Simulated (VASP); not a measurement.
What PBE and r²SCAN cost for Be3Si

The system is a crystal of composition Be3Si. A run at the r²SCAN level (4 atoms, 8×8×8 k mesh) needed 40 s in VASP, with 1 MPI rank on an Intel Xeon 6975P-C (Granite Rapids). Every run below took under five minutes.

Cell: 4 atoms, space group I4/mmm, edges of 4.188 Å, angles of 131.9°, 131.9° and 70.3°, 9.96 Å³ per atom. Single points with forces and stress, computed with VASP 6.6.1. Settings: plane waves to 520 eV with PAW (Be, Si); no spin polarisation. Each one ran with 1 MPI rank on an Intel Xeon Platinum 8259CL (Cascade Lake).

Method  k mesh    Gap (eV)  Pressure (GPa)  Largest force (eV/Å)  Wall time  Notes
PBE     7×7×8     none      −1.0            0.012                 83 s       symmetry off
RPBE    12×12×12  none      1.3             0.000                 1.8 min

No ratio is drawn from the two times, since the runs differ in settings.

Another cell: 4 atoms, space group I4/mmm, edges of 4.165 Å, angles of 131.9°, 131.9° and 70.3°, 9.80 Å³ per atom. Single point with forces and stress, computed with VASP 6.6.1. Settings: plane waves to 520 eV with PAW (Be, Si); an 8×8×8 k mesh; no spin polarisation. r²SCAN took 40 s with 1 MPI rank on an Intel Xeon 6975P-C (Granite Rapids). Result: no gap, pressure 0.1 GPa.

The time of r²SCAN includes a first step with PBE, which took 8.2 s.

Each step of the r²SCAN run was launched with:
    mpirun -np 1 vasp_std > vasp.out

Times are wall-clock times, each measured once on a shared host, where other jobs can slow it. Results belong to these settings; their convergence is not shown here.
